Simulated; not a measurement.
# What r²SCAN and CCSD(T) cost for C6H4FN

C6H4FN (SMILES C#Cc1c[nH]cc1F) has 12 atoms, and is taken here as neutral and with spin multiplicity 1. A run at the CCSD(T)/def2-SVP level (132 basis functions) finished in 25 s, on 2 threads of an Intel Xeon Platinum 8488C (Sapphire Rapids). Every run below took under a minute.

Neighbour distances include: C–F 1.33 Å, C–N 1.36 to 1.38 Å, C–C 1.21 to 1.43 Å, N–H 1.01 Å. Single points, computed with an electronic-structure code. Hardware for each run: 2 threads of an Intel Xeon Platinum 8488C (Sapphire Rapids).

| Method | Basis | Energy (hartree) | Correlation energy (hartree) | Wall time | Notes |
| --- | --- | --- | --- | --- | --- |
| MP2 | def2-TZVPP (304 functions) | −384.85176 | −1.37368 | 12 s | 8 frozen orbitals |
| CCSD(T) | def2-SVP (132 functions) | −384.22825 | −1.18938 | 25 s | 8 frozen orbitals |

No cost ratio is given, since the runs differ in settings.

Another geometry was used too. Neighbour distances include: C–F 1.34 Å, C–N 1.35 to 1.36 Å, C–C 1.20 to 1.42 Å, N–H 1.01 Å. Single point, computed with an electronic-structure code. Settings: def2-SVP (132 functions); no search from other starts. r²SCAN-D4 took 1.7 s on 2 threads of an Intel Xeon Platinum 8488C (Sapphire Rapids). Result: energy −385.05604 hartree, HOMO–LUMO gap 4.90 eV.

The CCSD(T)/def2-SVP run was launched with `dft run input.yaml --threads 2 --pin off --max-ram 5220MiB --events-out events.jsonl --progress --plain --runs-dir runs`.

Times are wall-clock times, each measured once on a host shared with other jobs, which makes it rough. The program was a development build of December 2026, and later builds may differ in speed. Unless noted, its times include a search for a lower state from other starts. Results belong to these settings; their convergence is not shown here.
